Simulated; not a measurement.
# CH3AlF at 2 levels of theory: results, times and hardware

CH3AlF (SMILES [CH][AlH2-][F]) has 6 atoms, and is taken here with a charge of −1 and with spin multiplicity 1. A run at the r²SCAN-D4/def2-SVPD level (91 basis functions) took 4.3 s, on 1 thread of an AMD EPYC (Zen 3). Every run below took under ten seconds.

Neighbour distances: Al–F 1.70 Å, Al–C 1.96 Å, Al–H 1.61 Å, C–H 1.10 Å. Single points, computed with an electronic-structure code. Each one ran with 1 thread of an AMD EPYC (Zen 3).

| Method | Basis | Energy (hartree) | Wall time | Notes |
| --- | --- | --- | --- | --- |
| r²SCAN-D4 | def2-SVPD (91 functions) | −381.86324 | 4.3 s | no search from other starts |
| HF | STO-3G (22 functions) | −375.91397 | 0.47 s |  |

No ratio is drawn from the two times, since the runs differ in settings.

The r²SCAN-D4/def2-SVPD run was launched with `dft run input.yaml --threads 1 --pin off --max-ram 2610MiB --events-out events.jsonl --progress --plain --runs-dir runs`.

Each time is the wall time of a single run on a host shared with other jobs, which makes it rough. The times of the program are those of a development build of December 2026. Unless noted, its times include a search for a lower state from other starts. The results hold for the settings shown, and need not be converged.
